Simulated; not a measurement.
# CH3ISn at 2 levels of theory: results, times and hardware

CH3ISn (SMILES [CH2]=[SnH][I]) has 6 atoms, and is taken here as neutral and with spin multiplicity 1. A run at the r²SCAN-D4/def2-SVP level (81 basis functions) finished in 1.3 s, on 1 thread of an Intel Xeon 6975P-C (Granite Rapids).

Neighbour distances: Sn–I 2.69 Å, Sn–C 2.14 Å, Sn–H 1.94 Å, C–H 1.10 to 1.11 Å. Single points, computed with an electronic-structure code. Each one ran with 1 thread of an Intel Xeon 6975P-C (Granite Rapids).

| Method | Basis | Energy (hartree) | Wall time | Notes |
| --- | --- | --- | --- | --- |
| r²SCAN-D4 | def2-SVP (81 functions) | −551.96661 | 1.3 s | no search from other starts; core potential |
| HF | STO-3G (62 functions) | −12853.00579 | 0.76 s |  |

No ratio is drawn from the two times, since the runs differ in settings.

The r²SCAN-D4/def2-SVP run was launched with `dft run input.yaml --threads 1 --pin off --max-ram 2610MiB --events-out events.jsonl --progress --plain --runs-dir runs`.

Times are wall-clock times, each measured once on a host shared with other jobs, which makes it rough. The times of the program are those of a development build of December 2026. Unless noted, its times include a search for a lower state from other starts. The results hold for the settings shown, and need not be converged.
